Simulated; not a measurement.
# What PBEsol and r²SCAN cost for Sn2Ge25

The system is a periodic cell of composition Sn2Ge25. A run at the r²SCAN level (54 atoms, 2×2×2 k mesh) took 1.7 min, on 12 threads of an Intel Xeon Gold 6455B (Sapphire Rapids). Every run below took under five minutes.

Cell: 54 atoms, space group P1, edges of 12.133 Å, angles of 60°, 23.39 Å³ per atom. Single point with analysis of states, computed with an electronic-structure code. Settings: plane waves to 500 eV with PAW; a 2×2×2 k mesh; no spin polarisation. r²SCAN took 1.7 min on 12 threads of an Intel Xeon Gold 6455B (Sapphire Rapids). Result: no gap.

Starting cell: 54 atoms, space group P1, edges of 12.133 Å, angles of 60°, 23.39 Å³ per atom. Its atoms' positions may differ from those above. Relaxation of the atoms, computed with an electronic-structure code. Settings: plane waves to 420 eV with PAW; a 2×2×2 k mesh; no spin polarisation. PBEsol took 1.7 min on 12 threads of an Intel Xeon Gold 6455B (Sapphire Rapids). Result: no gap.

The r²SCAN run was launched with `dft run input.yaml --threads 12 --pin off --max-ram 24576MiB --backend cpu --events-out ev --progress --plain --runs-dir out`.

Times are wall-clock times, each measured once on a host shared with other jobs, which makes it rough. The times of the program are those of a development build of December 2026. Results belong to these settings; their convergence is not shown here.
